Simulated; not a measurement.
Timings for GaGeH4OF: HF and r²SCAN

GaGeH4OF has 8 atoms, and is taken here as neutral and with spin multiplicity 1. A run at the r²SCAN-D4/def2-SVP level (112 basis functions) took 5.1 s, on 2 threads of an AMD EPYC (Zen 3). Every run below took under ten seconds.

Neighbour distances include: Ge–F 1.73 Å, Ge–O 1.59 Å, Ga–O 2.13 Å, Ge–H 1.51 Å. Single points, run with an electronic-structure code. Each run used 2 threads of an AMD EPYC (Zen 3).

Method     Basis                     Energy (hartree)  Wall time  Notes
r²SCAN-D4  def2-SVP (112 functions)  −4178.56847       5.1 s      no search from other starts
HF         STO-3G (50 functions)     −4126.79245       1.8 s

No ratio is drawn from the two times, since the runs differ in settings.

The r²SCAN-D4/def2-SVP run was launched with:
    dft run input.yaml --threads 2 --pin off --max-ram 4350MiB --events-out events.jsonl --progress --plain --runs-dir runs

Times are wall-clock times, each measured once on a host shared with other jobs, which makes it rough. The program was a development build of December 2026, and later builds may differ in speed. Unless noted, its times include a search for a lower state from other starts. The results hold for the settings shown, and need not be converged.
